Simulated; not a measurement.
# The cost of calculations on Ag2F2

Ag2F2 has 4 atoms, and is taken here as neutral and with spin multiplicity 3, which need not be its ground state. A run at the RPA@PBE/def2-TZVP level (142 basis functions) took 4.1 s, on 4 threads of an Arm Neoverse V2, building on an earlier run. Every run below took under a minute.

Neighbour distances: Ag–Ag 2.94 Å, Ag–F 2.19 to 2.20 Å. Single points, computed with an electronic-structure code. Settings: unrestricted; no search from other starts. Hardware for each run: 4 threads of an Arm Neoverse V2.

| Method | Basis | Energy (hartree) | Correlation energy (hartree) | Wall time | Notes |
| --- | --- | --- | --- | --- | --- |
| PBE-D4 | def2-TZVP (142 functions) | −493.54478 | – | 2.4 s | core potential; started from an earlier run |
| B97M-V | def2-TZVP (142 functions) | −493.60889 | – | 9.0 s | core potential; started from an earlier run |
| r²SCAN-D4 | def2-TZVP (142 functions) | −493.71586 | – | 13 s | core potential; started from an earlier run |
| HF | STO-3G (64 functions) | −10489.28402 | – | 2.1 s |  |
| HSE06-D4 | def2-TZVP (142 functions) | −493.46434 | – | 4.4 s | core potential; started from an earlier run |
| LC-ωPBE | def2-TZVP (142 functions) | −493.60242 | – | 6.5 s | core potential; started from an earlier run |
| PBE0-D4 | def2-TZVP (142 functions) | −493.47360 | – | 5.0 s | core potential; started from an earlier run |
| PBE-QIDH | def2-TZVP (142 functions) | −493.18153 | – | 4.7 s | 2 frozen orbitals; core potential; started from an earlier run |
| RPA@PBE | def2-TZVP (142 functions) | −493.04934 | −2.07911 | 4.1 s | 2 frozen orbitals; core potential; started from an earlier run |

No ratio to PBE-D4/def2-TZVP is drawn for the higher levels, because of a start from an earlier run. ⟨S²⟩ of the unrestricted determinant reaches 2.98, against 2.00 for a pure spin state.

The RPA@PBE/def2-TZVP run was launched with `dft run in.yaml --threads 4 --pin off --events-out ev --progress --plain --max-ram 3916MiB`.

Times are wall-clock times, each measured once on a host shared with other jobs, which makes it rough. The times of the program are those of a development build of December 2026. The results hold for the settings shown, and need not be converged.
